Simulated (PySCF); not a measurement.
# How long does B3LYP take for C2H2MgO2?

C2H2MgO2 has 7 atoms, and is taken here with a charge of +2 and with spin multiplicity 1. A run at the B3LYP-D3(BJ)/def2-TZVP level (168 basis functions) took 4.2 s in PySCF, on 1 thread of an Arm Neoverse V1. Every run below took under a minute.

Neighbour distances: Mg–O 1.87 Å, C–O 1.19 to 1.25 Å, C–C 1.52 Å, C–H 1.11 Å. Single points, computed with PySCF 2.14.0 (with in-house routines). Settings: def2-TZVP (168 functions); density fitting. Each run used 1 thread of an Arm Neoverse V1.
- BLYP-D3(BJ): 14 s; energy −427.26610 hartree, HOMO–LUMO gap 0.47 eV
- BP86-D3(BJ): 11 s; energy −427.30352 hartree, HOMO–LUMO gap 0.68 eV
- B3LYP-D3(BJ): 4.2 s; energy −427.30889 hartree, HOMO–LUMO gap 1.57 eV
- PBE0-D3(BJ): 4.0 s; energy −426.92750 hartree, HOMO–LUMO gap 2.25 eV

At the same numerical settings on the same kind of machine, PBE0-D3(BJ) took about 0.29 times as long as BLYP-D3(BJ). A ratio under one can come from fewer iterations or a quieter host.

Each time is the wall time of a single run on a host shared with other jobs, which makes it rough. Results belong to these settings; their convergence is not shown here.
